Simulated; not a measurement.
# Timings for Ag3H3: PBE, PBE0 and more

Ag3H3 has 6 atoms, and is taken here as neutral and with spin multiplicity 3, which need not be its ground state. A run at the PBE0-D4/def2-TZVPD level (147 basis functions) took 4.4 s, on 4 threads of an Arm Neoverse V1. Every run below took under ten seconds.

Neighbour distances: Ag–Ag 2.83 Å, Ag–H 1.66 to 1.87 Å. Single points, computed with an electronic-structure code. Settings: def2-TZVPD (147 functions); unrestricted; no search from other starts; core potential. Each one ran with 4 threads of an Arm Neoverse V1.
- PBE-D4 (started from an earlier run): 3.2 s; energy −442.73545 hartree
- r²SCAN-D4 (started from an earlier run): 7.0 s; energy −442.84436 hartree
- PBE0-D4: 4.4 s; energy −442.65936 hartree

No ratio to PBE-D4 is drawn for r²SCAN-D4 or PBE0-D4, because of different settings or a start from an earlier run.

The PBE0-D4 run was launched with `dft run in.yaml --threads 4 --pin off --events-out ev --progress --plain --max-ram 3916MiB`.

Each time is the wall time of a single run on a host shared with other jobs, which makes it rough. The times of the program are those of a development build of December 2026. The results hold for the settings shown, and need not be converged.
